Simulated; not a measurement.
# How long does PBE0 take for SnSiH3Cl3?

SnSiH3Cl3 has 8 atoms, and is taken here with a charge of +1 and with spin multiplicity 2. A run at the PBE0/def2-SVPD level (161 basis functions) finished in 21 s, on 2 threads of an Intel Xeon Platinum 8259CL (Cascade Lake). Every run below took under a minute.

Neighbour distances: Sn–Si 2.56 Å, Si–Cl 2.06 Å, Sn–H 1.71 Å. Single point, run with an electronic-structure code. Settings: def2-SVPD (161 functions); unrestricted; core potential. PBE0 took 21 s on 2 threads of an Intel Xeon Platinum 8259CL (Cascade Lake). Result: energy −1884.88645 hartree.

Another geometry was used too. Neighbour distances: Sn–Si 2.56 Å, Si–Cl 2.05 Å, Sn–H 1.70 Å. Single point with forces, run with an electronic-structure code. Settings: def2-TZVP (216 functions); restricted open-shell; no search from other starts; core potential. revPBE0-D3(BJ)-ATM took 13 s on 4 threads of an Intel Xeon at 2.5 GHz. Result: energy −1885.82077 hartree.

The PBE0/def2-SVPD run was launched with `dft run input.yaml --threads 2 --pin off --max-ram 5220MiB --events-out events.jsonl --progress --plain --runs-dir runs`.

Times are wall-clock times, each measured once on a shared host, where other jobs can slow it. The program was a development build of December 2026, and later builds may differ in speed. Unless noted, its times include a search for a lower state from other starts. Results belong to these settings; their convergence is not shown here.
